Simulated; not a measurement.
# Timings for CrO3: LDA, r²SCAN and more

The system is a crystal of composition CrO3. A run at the r²SCAN level (4 atoms, 10×10×10 k mesh) finished in 2.4 s, on 2 threads of an AMD EPYC 9R45 (Zen 5). Every run below took under ten seconds.

Cell: 4 atoms, space group Pm-3m, edges of 3.607 Å, angles of 90°, 11.73 Å³ per atom. Single points with forces, stress and populations, computed with an electronic-structure code. Settings: a 10×10×10 k mesh; no spin polarisation. Hardware for each run: 2 threads of an AMD EPYC 9R45 (Zen 5).

| Method | Basis | Gap (eV) | Pressure (GPa) | Wall time | Notes |
| --- | --- | --- | --- | --- | --- |
| LDA | PAW, 420 eV | none | −11.4 | 0.86 s |  |
| PBEsol | PAW, 420 eV | none | −6.0 | 0.87 s |  |
| r²SCAN | PAW, 500 eV | none | −5.8 | 2.4 s | also fields on a grid |

No ratio to LDA is drawn for r²SCAN, since the runs differ in settings.

The r²SCAN run was launched with `dft run input.yaml --threads 2 --pin off --max-ram 2662MiB --backend cpu --events-out ev --progress --plain --runs-dir out`.

Each time is the wall time of a single run on a shared host, where other jobs can slow it. The program was a development build of December 2026, and later builds may differ in speed. The results hold for the settings shown, and need not be converged.
